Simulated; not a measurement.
Hf2OsFe at 2 levels of theory: results, times and hardware

The system is a crystal of composition Hf2OsFe. A relaxation of cell and atoms at the r²SCAN level (4 atoms, 12×12×12 k mesh) needed 3.4 min, on 1 thread of an Arm Neoverse V1. Every run below took under five minutes.

Starting cell: 4 atoms, space group Fm-3m, edges of 4.547 Å, angles of 60°, 16.61 Å³ per atom. Relaxations of cell and atoms, computed with an electronic-structure code. Settings: a 12×12×12 k mesh; no spin polarisation. Each run used 1 thread of an Arm Neoverse V1.

Method  Basis        Relaxed volume (Å³/atom)  Gap (eV)  Wall time
PBE     PAW, 420 eV  16.56                     none      63 s
r²SCAN  PAW, 500 eV  16.32                     none      3.4 min

No cost ratio is given, since the runs differ in settings.

The r²SCAN run was launched with:
    dft run input.yaml --threads 1 --pin off --max-ram 2560MiB --backend cpu --events-out ev --progress --plain --runs-dir out

Times are wall-clock times, each measured once on a host shared with other jobs, which makes it rough. The times of the program are those of a development build of December 2026. Results belong to these settings; their convergence is not shown here.
